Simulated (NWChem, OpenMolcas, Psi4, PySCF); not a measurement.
# The cost of calculations on CH3F3Si

CH3F3Si has 8 atoms, and is taken here with a charge of +1 and with spin multiplicity 2.

Neighbour distances: Si–F 1.58 Å, Si–C 1.83 Å, C–H 1.09 Å. Single points, run with Psi4 1.11. Settings: 6-31G* (80 functions); unrestricted.

| Method | Energy (hartree) | Correlation energy (hartree) | Wall time | Hardware | Notes |
| --- | --- | --- | --- | --- | --- |
| PBE | −628.16721 | – | 28 s | 1 thread, Intel Xeon Platinum 8488C (Sapphire Rapids) | also forces |
| SVWN5 | −625.22108 | – | 15 s | 1 thread, Intel Xeon Platinum 8488C (Sapphire Rapids) |  |
| TPSS | −628.70412 | – | 58 s | 1 thread, Intel Xeon Platinum 8488C (Sapphire Rapids) |  |
| r²SCAN | −628.48430 | – | 52 s | 1 thread, Intel Xeon Platinum 8488C (Sapphire Rapids) |  |
| HF | −626.60490 | – | 2.1 s | 1 thread, Intel Xeon 6975P-C (Granite Rapids) |  |
| B3LYP | −628.66513 | – | 25 s | 1 thread, Intel Xeon Platinum 8488C (Sapphire Rapids) | also forces |
| HSE06 | −628.23907 | – | 40 s | 1 thread, Intel Xeon Platinum 8488C (Sapphire Rapids) |  |
| ωB97X-V | −628.48136 | – | 1.9 min | 1 thread, Intel Xeon Platinum 8488C (Sapphire Rapids) |  |
| DSD-PBEP86 | −627.76309 | – | 35 s | 1 thread, Intel Xeon Platinum 8259CL (Cascade Lake) | 9 frozen orbitals; density fitting for correlation |
| MP2 | −627.31534 | −0.71045 | 3.9 s | 1 thread, Intel Xeon 6975P-C (Granite Rapids) | 9 frozen orbitals |
| MP3 | −627.31957 | −0.71468 | 17 s | 1 thread, Intel Xeon Platinum 8259CL (Cascade Lake) | 9 frozen orbitals |
| CCSD | −627.33751 | −0.73261 | 35 s | 1 thread, Intel Xeon 6975P-C (Granite Rapids) | 9 frozen orbitals |

With matching settings and hardware, HSE06 took about 2.7 times as long as SVWN5. No ratio to SVWN5 is drawn for some of the others, because of different hardware or settings or possibly different loads on the hosts. MP2 gives 97 % of the correlation energy of CCSD.

The geometry is the same as above. Single points, computed with NWChem 7.3.0. Settings: 6-31G* (80 functions); unrestricted.

| Method | Energy (hartree) | Correlation energy (hartree) | Hardware | Notes |
| --- | --- | --- | --- | --- |
| r²SCAN | −628.48431 | – | 1 thread, Intel Xeon Platinum 8488C (Sapphire Rapids) |  |
| HF | −626.60490 | – | 1 thread, AMD EPYC 7R13 (Zen 3) |  |
| PBE0 | −628.19217 | – | 1 thread, AMD EPYC 7R13 (Zen 3) |  |
| B2PLYP | −628.24478 | – | 1 thread, AMD EPYC 7R13 (Zen 3) | 9 frozen orbitals |
| MP2 | −627.31534 | −0.71045 | 1 thread, AMD EPYC 7R13 (Zen 3) | 9 frozen orbitals |
| MP3 | −627.31957 | −0.71468 | 1 thread, AMD EPYC 9R45 (Zen 5) | 9 frozen orbitals |
| CCSD | −627.33751 | −0.73261 | 1 thread, Intel Xeon 6975P-C (Granite Rapids) | 9 frozen orbitals |

MP2 gives 97 % of the correlation energy of CCSD.

The geometry is the same as above. Single points, run with OpenMolcas 26.06. Settings: 6-31G* (80 functions); unrestricted. Each run used 1 thread of an Arm Neoverse V1.

| Method | Energy (hartree) |
| --- | --- |
| PBE | −628.16721 |
| r²SCAN | −628.48432 |
| HF | −626.60490 |
| B3LYP | −628.66513 |

The geometry is the same as above. Single points, run with PySCF 2.14.0. Settings: 6-31G* (80 functions); unrestricted. Each run used 1 thread of an Intel Xeon Platinum 8259CL (Cascade Lake).

| Method | Energy (hartree) | Correlation energy (hartree) | Notes |
| --- | --- | --- | --- |
| PBE | −628.16721 | – |  |
| r²SCAN | −628.48431 | – |  |
| PBE0 | −628.19217 | – |  |
| CCSD(T) | −627.35274 | −0.74784 | 9 frozen orbitals |

The CCSD(T) run was launched with `OMP_NUM_THREADS=1 python job.py`.

Each time is the wall time of a single run on a host shared with other jobs, which makes it rough. Results belong to these settings; their convergence is not shown here.
